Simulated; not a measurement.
# C4H9BOS: results and run times by method

C4H9BOS (SMILES [BH2-]1[SH+]C2CC1CO2) has 16 atoms, and is taken here as neutral and with spin multiplicity 1. A run at the CCSD(T)/def2-SVP level (147 basis functions) took 92 s, on 2 threads of an Intel Xeon at 2.5 GHz (Skylake/Cascade Lake).

Neighbour distances include: C–S 1.94 Å, B–S 2.09 Å, C–O 1.37 to 1.46 Å, C–C 1.52 to 1.54 Å. Single points, computed with an electronic-structure code. Each run used 2 threads of an Intel Xeon at 2.5 GHz (Skylake/Cascade Lake).

| Method | Basis | Energy (hartree) | Correlation energy (hartree) | Wall time | Notes |
| --- | --- | --- | --- | --- | --- |
| MP2 | def2-TZVPP (354 functions) | −655.06624 | −1.21011 | 47 s | 11 frozen orbitals |
| CCSD(T) | def2-SVP (147 functions) | −654.50898 | −1.07801 | 92 s | 11 frozen orbitals |

No cost ratio is given, since the runs differ in settings.

Another geometry was used too. Neighbour distances include: C–S 1.91 Å, B–S 2.05 Å, C–O 1.37 to 1.44 Å, C–C 1.52 to 1.53 Å. Single point, computed with an electronic-structure code. Settings: def2-SVP (147 functions); no search from other starts. r²SCAN-D4 took 6.6 s on 2 threads of an Intel Xeon at 2.5 GHz (Skylake/Cascade Lake). Result: energy −655.59259 hartree, HOMO–LUMO gap 5.38 eV.

The CCSD(T)/def2-SVP run was launched with `dft run input.yaml --threads 2 --pin off --max-ram 5220MiB --events-out events.jsonl --progress --plain --runs-dir runs`.

Times are wall-clock times, each measured once on a host shared with other jobs, which makes it rough. The program was a development build of December 2026, and later builds may differ in speed. Unless noted, its times include a search for a lower state from other starts. Results belong to these settings; their convergence is not shown here.
